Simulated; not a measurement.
# NaCa31S32 at 2 levels of theory: results, times and hardware

The system is a supercell of composition NaCa31S32 with a charge of −1 per cell. A relaxation of the atoms at the HSE06 level (64 atoms, 1×1×1 shifted k mesh) finished in 27 s, on one NVIDIA GB200 GPU and 8 threads of an Arm Neoverse V2. Every run below took under a minute.

Starting cell: 64 atoms, edges of 11.266 Å, angles of 90°, 22.34 Å³ per atom. Relaxation of the atoms, computed with an electronic-structure code. Further output: populations and analysis of states. Settings: plane waves to 420 eV with PAW; a 1×1×1 shifted k mesh; no spin polarisation; symmetry off. HSE06 took 27 s on one NVIDIA GB200 GPU and 8 threads of an Arm Neoverse V2. Result: gap 4.05 eV.

Starting cell: 64 atoms, edges of 11.266 Å, angles of 90°, 22.34 Å³ per atom. Its atoms' positions may differ from those above. Relaxation of the atoms, run with an electronic-structure code. Further output: populations. Settings: plane waves to 420 eV with PAW; a 1×1×1 shifted k mesh; no spin polarisation; symmetry off. PBEsol took 3.6 s on one NVIDIA GB200 GPU and 8 threads of an Arm Neoverse V2. Result: gap 2.85 eV.

The HSE06 run was launched with `dft run in.yaml --threads 8 --pin off --max-ram 118750MiB --runs-dir r --events-out ev --progress --plain --backend cuda --devices 0, --max-vram 170GiB`.

Each time is the wall time of a single run on a host shared with other jobs, which makes it rough. Other jobs may have used the GPU too. The times of the program are those of a development build of December 2026. Gaps lie between the cell's highest filled and lowest empty level on the k mesh. The results hold for the settings shown, and need not be converged.
